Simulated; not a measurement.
# Timings for GeSi47C48: PBE, HSE06 and more

The system is a supercell of composition GeSi47C48. A run at the HSE06 level (96 atoms, 1×1×1 shifted k mesh) needed 3.6 min, on 8 threads of an Arm Neoverse V1, building on an earlier run. Every run below took under five minutes.

Cell: 96 atoms, edges of 10.718, 10.718 and 10.129 Å, angles of 90°, 90° and 120°, 10.50 Å³ per atom. Single points with forces, run with an electronic-structure code. Settings: no spin polarisation. Hardware for each run: 8 threads of an Arm Neoverse V1.
- PBE (plane waves to 420 eV with PAW (an earlier set); 2×2×2 shifted mesh; started from an earlier run; also populations and analysis of states): 69 s; gap 2.74 eV, largest force 0.026 eV/Å
- r²SCAN (plane waves to 500 eV with PAW (an earlier set); 1×1×1 shifted mesh): 22 s; gap 3.39 eV, largest force 0.071 eV/Å
- HSE06 (plane waves to 420 eV with PAW (an earlier set); 1×1×1 shifted mesh; started from an earlier run; also populations and analysis of states): 3.6 min; gap 3.96 eV, largest force 0.095 eV/Å

No ratio to PBE is drawn for r²SCAN or HSE06, since the runs differ in settings.

The HSE06 run was launched with `dft run input.yaml --threads 8 --pin off --max-ram 19783MiB --backend cpu --events-out ev --progress --plain --runs-dir out`.

Times are wall-clock times, each measured once on a host shared with other jobs, which makes it rough. The program was a development build of December 2026, and later builds may differ in speed. Gaps lie between the cell's highest filled and lowest empty level on the k mesh. The results hold for the settings shown, and need not be converged.
